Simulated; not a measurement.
# The cost of calculations on AgSnSiH4

AgSnSiH4 (SMILES [SiH2][Ag-][SnH2+]) has 7 atoms, and is taken here as neutral and with spin multiplicity 2. A run at the r²SCAN-D4/def2-SVP level (95 basis functions) needed 3.6 s, on 2 threads of an Intel Xeon at 2.7 GHz. Every run below took under a minute.

Neighbour distances: Ag–Sn 2.76 Å, Ag–Si 2.43 Å, Sn–H 1.78 Å, Si–H 1.48 to 1.49 Å. Single points, run with an electronic-structure code. Settings: unrestricted. Each run used 2 threads of an Intel Xeon at 2.7 GHz.

| Method | Basis | Energy (hartree) | Wall time | Notes |
| --- | --- | --- | --- | --- |
| r²SCAN-D4 | def2-SVP (95 functions) | −653.09716 | 3.6 s | no search from other starts; core potential |
| HF | STO-3G (67 functions) | −11397.70702 | 52 s |  |

No ratio is drawn from the two times, since the runs differ in settings. ⟨S²⟩ of the unrestricted determinant reaches 1.91, against 0.75 for a pure spin state.

The r²SCAN-D4/def2-SVP run was launched with `dft run input.yaml --threads 2 --pin off --max-ram 4350MiB --events-out events.jsonl --progress --plain --runs-dir runs`.

Times are wall-clock times, each measured once on a host shared with other jobs, which makes it rough. The program was a development build of December 2026, and later builds may differ in speed. Unless noted, its times include a search for a lower state from other starts. The results hold for the settings shown, and need not be converged.
